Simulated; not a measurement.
# SiPNHO: results and run times by method

SiPNHO (SMILES O=[Si]1N[P]1) has 5 atoms, and is taken here as neutral and with spin multiplicity 2. A run at the r²SCAN-D4/def2-SVP level (69 basis functions) needed 3.3 s, on 1 thread of an Arm Neoverse V2. Every run below took under ten seconds.

Neighbour distances include: Si–P 2.18 Å, P–N 1.76 Å, Si–O 1.51 Å, Si–N 1.72 Å. Single points, run with an electronic-structure code. Settings: unrestricted. Each run used 1 thread of an Arm Neoverse V2.
- r²SCAN-D4 (def2-SVP, 69 functions; no search from other starts): 3.3 s; energy −760.97968 hartree
- HF (STO-3G, 29 functions): 0.58 s; energy −750.55132 hartree

No cost ratio is given, since the runs differ in settings. ⟨S²⟩ of the unrestricted determinant reaches 0.96, against 0.75 for a pure spin state.

The r²SCAN-D4/def2-SVP run was launched with `dft run input.yaml --threads 1 --pin off --max-ram 2610MiB --events-out events.jsonl --progress --plain --runs-dir runs`.

Times are wall-clock times, each measured once on a shared host, where other jobs can slow it. The program was a development build of December 2026, and later builds may differ in speed. Unless noted, its times include a search for a lower state from other starts. Results belong to these settings; their convergence is not shown here.
